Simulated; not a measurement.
# What PBE and PBE-QIDH cost for C10H24NO3Ta

C10H24NO3Ta has 39 atoms, and is taken here with a charge of +1 and with spin multiplicity 2. A run at the PBE-QIDH/def2-TZVP level (618 basis functions) took 9.0 s, on one NVIDIA H100 GPU and 2 threads of an AMD EPYC 7R13 (Zen 3), building on an earlier run. Every run below took under ten seconds.

Neighbour distances include: Ta–O 1.92 to 1.93 Å, Ta–N 1.79 Å, C–O 1.41 to 1.42 Å, C–N 1.42 Å. Single points, computed with an electronic-structure code. Settings: def2-TZVP (618 functions); unrestricted; no search from other starts; density fitting; core potential. Each run used one NVIDIA H100 GPU and 2 threads of an AMD EPYC 7R13 (Zen 3).
- PBE-D4 (started from an earlier run): 7.5 s; energy −732.36495 hartree
- PBE0-D4: 9.5 s; energy −732.36647 hartree
- PBE-QIDH (14 frozen orbitals; started from an earlier run): 9.0 s; energy −732.10904 hartree

No ratio to PBE-D4 is drawn for PBE0-D4 or PBE-QIDH, because of different settings or a start from an earlier run.

The PBE-QIDH run was launched with `dft run in.yaml --threads 2 --pin off --events-out ev --progress --plain --max-ram 20480MiB --backend cuda --devices 0, --max-vram 18GiB`.

Times are wall-clock times, each measured once on a shared host, where other jobs can slow it. Other jobs may have used the GPU too. The times of the program are those of a development build of December 2026. Results belong to these settings; their convergence is not shown here.
